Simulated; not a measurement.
# How long does r²SCAN take for GeSiNF?

GeSiNF (SMILES N#[Si][Ge][F]) has 4 atoms, and is taken here as neutral and with spin multiplicity 1. A run at the r²SCAN-D4/def2-SVP level (78 basis functions) took 1.4 s, on 1 thread of an Intel Xeon Platinum 8488C (Sapphire Rapids). Every run below took under ten seconds.

Neighbour distances: Ge–Si 2.49 Å, Ge–F 1.82 Å, Si–N 1.57 Å. Single points, computed with an electronic-structure code. Each run used 1 thread of an Intel Xeon Platinum 8488C (Sapphire Rapids).

| Method | Basis | Energy (hartree) | HOMO–LUMO gap (eV) | Wall time | Notes |
| --- | --- | --- | --- | --- | --- |
| r²SCAN-D4 | def2-SVP (78 functions) | −2520.42708 | 1.60 | 1.4 s | no search from other starts |
| HF | STO-3G (37 functions) | −2488.93992 | – | 0.38 s |  |

No ratio is drawn from the two times, since the runs differ in settings.

The r²SCAN-D4/def2-SVP run was launched with `dft run input.yaml --threads 1 --pin off --max-ram 2610MiB --events-out events.jsonl --progress --plain --runs-dir runs`.

Times are wall-clock times, each measured once on a host shared with other jobs, which makes it rough. The program was a development build of December 2026, and later builds may differ in speed. Unless noted, its times include a search for a lower state from other starts. Results belong to these settings; their convergence is not shown here.
